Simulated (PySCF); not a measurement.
How long does PBE0 take for C6H7NO2?

C6H7NO2 (SMILES CCC1OC(=O)C1C#N) has 16 atoms, and is taken here as neutral and with spin multiplicity 1. An NMR calculation at the PBE0/cc-pVDZ level (161 basis functions) took 37 s in PySCF, on 1 thread of an Arm Neoverse N1.

Neighbour distances: C–O 1.18 to 1.45 Å, C–N 1.14 Å, C–C 1.43 to 1.55 Å, C–H 1.09 Å. NMR calculations, run with PySCF 2.14.0 (with in-house routines). Settings: density fitting. Each run used 1 thread of an Arm Neoverse N1.

Method  Basis                     Mean C shielding (ppm)  Mean H shielding (ppm)  HOMO–LUMO gap (eV)  Wall time  Notes
BLYP    pcSseg-1 (188 functions)  104.3                   29.49                   5.48                65 s       also field gradients
PBE0    cc-pVDZ (161 functions)   128.1                   29.42                   8.19                37 s       continuum solvent, chloroform

No ratio is drawn from the two times, since the runs differ in settings.

Each time is the wall time of a single run on a shared host, where other jobs can slow it. Results belong to these settings; their convergence is not shown here.
